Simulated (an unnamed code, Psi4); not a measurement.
# C2F2N2Si at 13 levels of theory: results, times and hardware

C2F2N2Si (SMILES N#C[Si](F)(F)C#N) has 7 atoms, and is taken here as neutral and with spin multiplicity 1. A run at the CCSD(T)/def2-TZVPP level (228 basis functions) took 3.3 min in the unnamed code, on 4 threads of an Intel Xeon at 2.5 GHz.

Neighbour distances: Si–F 1.56 Å, Si–C 1.82 Å, C–N 1.15 Å. Single points, run with the unnamed code. Each one ran with 4 threads of an Intel Xeon at 2.5 GHz.

| Method | Basis | Energy (hartree) | Correlation energy (hartree) | HOMO–LUMO gap (eV) | Dipole (D) | Wall time | Notes |
| --- | --- | --- | --- | --- | --- | --- | --- |
| BLYP-D4 | def2-TZVPP (228 functions) | −675.15313 | – | 6.15 | – | 6.5 s |  |
| revPBE-D4 | def2-TZVPP (228 functions) | −675.01739 | – | 6.14 | – | 7.0 s |  |
| B97M-V | def2-TZVPP (228 functions) | −675.02506 | – | 6.75 | – | 16 s |  |
| r²SCAN-D4 | def2-TZVPP (228 functions) | −674.97535 | – | 6.67 | 1.80 | 15 s | also forces |
| HSE06-D4 | def2-TZVPP (228 functions) | −674.62847 | – | 7.78 | – | 14 s |  |
| LC-ωPBE | def2-TZVPP (228 functions) | −674.83185 | – | 13.86 | – | 7.0 s |  |
| PBE0-D4 | def2-TZVPP (228 functions) | −674.65209 | – | 8.57 | – | 16 s |  |
| PBE-QIDH | def2-TZVPP (228 functions) | −674.51605 | – | – | – | 24 s | 11 frozen orbitals |
| MP2 | def2-QZVPP (412 functions) | −674.15401 | −1.36452 | – | – | 52 s | 11 frozen orbitals |
| RPA@PBE | def2-TZVPP (228 functions) | −674.58680 | −1.90136 | – | – | 7.5 s | 11 frozen orbitals |
| CCSD(T) | def2-TZVPP (228 functions) | −674.08251 | −1.31919 | – | – | 3.3 min | 11 frozen orbitals |

On like hardware and at like settings, LC-ωPBE/def2-TZVPP took about 0.44 times as long as B97M-V/def2-TZVPP, RPA@PBE/def2-TZVPP about 0.47 times and CCSD(T)/def2-TZVPP about 12 times. A ratio under one can come from fewer iterations or a quieter host. No ratio to B97M-V/def2-TZVPP is drawn for the other higher levels, because of different settings or possibly different loads on the hosts.

Neighbour distances: Si–F 1.56 Å, Si–C 1.82 Å, C–N 1.15 Å. Single points, computed with Psi4 1.11. Settings: density fitting. Each run used 2 threads of an Intel Xeon Platinum 8259CL (Cascade Lake).

| Method | Basis | Energy (hartree) | Correlation energy (hartree) | HOMO–LUMO gap (eV) | Dipole (D) | Notes |
| --- | --- | --- | --- | --- | --- | --- |
| PBE-D4 | def2-TZVPP (228 functions) | −674.63268 | – | 6.09 | 1.76 |  |
| r²SCAN-D4 | def2-TZVPP (228 functions) | −674.97539 | – | 6.67 | 1.77 |  |
| B3LYP-D4 | def2-TZVPP (228 functions) | −675.21258 | – | 8.09 | 1.75 |  |
| MP2 | def2-QZVPP (412 functions) | −674.15339 | −1.36411 | – | – | 11 frozen orbitals; density fitting for correlation |
| CCSD(T) | def2-TZVPP (228 functions) | −674.08320 | −1.32003 | – | – | 11 frozen orbitals; density fitting for correlation |

No ratio to PBE-D4/def2-TZVPP is drawn for the higher levels, since the runs differ in settings.

The CCSD(T)/def2-TZVPP (unnamed code) run was launched with `dft run in.yaml --threads 4 --pin off --events-out ev --progress --plain --max-ram 10444MiB`.

Each time is the wall time of a single run on a shared host, where other jobs can slow it. The times of the unnamed code are those of a development build of December 2026. Unless noted, its times include a search for a lower state from other starts. Results belong to these settings; their convergence is not shown here.
